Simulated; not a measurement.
C2H9BSi3 at 3 levels of theory: results, times and hardware

C2H9BSi3 (SMILES B[Si]([SiH3])([SiH3])C#C) has 15 atoms, and is taken here as neutral and with spin multiplicity 1. A run at the CCSD(T)/def2-SVP level (141 basis functions) finished in 64 s, on 2 threads of an Intel Xeon at 2.5 GHz (Skylake/Cascade Lake).

Neighbour distances include: Si–Si 2.36 Å, Si–C 1.83 Å, B–Si 1.99 Å, C–C 1.22 Å. Single points, run with an electronic-structure code. Each one ran with 2 threads of an Intel Xeon at 2.5 GHz (Skylake/Cascade Lake).

Method   Basis                       Energy (hartree)  Correlation energy (hartree)  Wall time  Notes
MP2      def2-TZVPP (345 functions)  −973.20873        −0.77408                      60 s       18 frozen orbitals
CCSD(T)  def2-SVP (141 functions)    −972.75534        −0.74204                      64 s       18 frozen orbitals

No cost ratio is given, since the runs differ in settings.

Another geometry was used too. Neighbour distances include: Si–Si 2.35 Å, Si–C 1.87 Å, B–Si 1.94 Å, C–C 1.20 Å. Single point, run with an electronic-structure code. Settings: def2-SVP (141 functions); no search from other starts. r²SCAN-D4 took 12 s on 2 threads of an Intel Xeon at 2.5 GHz (Skylake/Cascade Lake). Result: energy −974.34098 hartree, HOMO–LUMO gap 3.49 eV.

The CCSD(T)/def2-SVP run was launched with:
    dft run input.yaml --threads 2 --pin off --max-ram 5220MiB --events-out events.jsonl --progress --plain --runs-dir runs

Times are wall-clock times, each measured once on a host shared with other jobs, which makes it rough. The program was a development build of December 2026, and later builds may differ in speed. Unless noted, its times include a search for a lower state from other starts. Results belong to these settings; their convergence is not shown here.
